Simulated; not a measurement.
# The cost of calculations on AlSiH2ClF

AlSiH2ClF (SMILES F[SiH+][AlH][Cl]) has 6 atoms, and is taken here with a charge of +1 and with spin multiplicity 1. A run at the r²SCAN-D4/def2-SVP level (78 basis functions) needed 2.8 s, on 1 thread of an Arm Neoverse V2. Every run below took under ten seconds.

Neighbour distances include: Al–Cl 1.98 Å, Al–Si 2.54 Å, Si–F 1.59 Å, Si–H 1.47 Å. Single points, run with an electronic-structure code. Each one ran with 1 thread of an Arm Neoverse V2.

| Method | Basis | Energy (hartree) | HOMO–LUMO gap (eV) | Wall time | Notes |
| --- | --- | --- | --- | --- | --- |
| r²SCAN-D4 | def2-SVP (78 functions) | −1092.42747 | 3.32 | 2.8 s | no search from other starts |
| HF | STO-3G (34 functions) | −1078.29706 | – | 0.26 s |  |

No cost ratio is given, since the runs differ in settings.

The r²SCAN-D4/def2-SVP run was launched with `dft run input.yaml --threads 1 --pin off --max-ram 2610MiB --events-out events.jsonl --progress --plain --runs-dir runs`.

Each time is the wall time of a single run on a host shared with other jobs, which makes it rough. The times of the program are those of a development build of December 2026. Unless noted, its times include a search for a lower state from other starts. The results hold for the settings shown, and need not be converged.
